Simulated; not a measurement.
# How long does r²SCAN take for Li4H3F?

The system is a periodic cell of composition Li4H3F. A run at the r²SCAN level (64 atoms, 1×1×1 shifted k mesh) needed 11 s, on 7 threads of an Arm Neoverse V2. Every run below took under a minute.

Starting cell: 64 atoms, space group P1, edges of 7.974 Å, angles of 90°, 7.92 Å³ per atom. Relaxation of the atoms and part of the cell, run with an electronic-structure code. Further output: populations. Settings: plane waves to 420 eV with PAW; a 1×1×1 shifted k mesh; no spin polarisation; symmetry off. PBEsol took 16 s on 7 threads of an Arm Neoverse V2. Result: relaxed volume 7.97 Å³/atom, gap 4.79 eV.

Another cell: 64 atoms, space group P1, edges of 7.989 Å, angles of 90°, 7.97 Å³ per atom. Single point with forces, populations and analysis of states, computed with an electronic-structure code. Settings: plane waves to 500 eV with PAW; a 1×1×1 shifted k mesh; no spin polarisation; symmetry off. r²SCAN took 11 s on 7 threads of an Arm Neoverse V2. Result: gap 5.62 eV, largest force 0.034 eV/Å.

The r²SCAN run was launched with `dft run in.yaml --threads 7 --pin off --max-ram 13300MiB --runs-dir r --events-out ev --progress --plain`.

Times are wall-clock times, each measured once on a host shared with other jobs, which makes it rough. The times of the program are those of a development build of December 2026. Gaps are read on the k mesh, which can miss the band edges. The 1×1×1 mesh is coarse, and a denser one would cost more. Results belong to these settings; their convergence is not shown here.
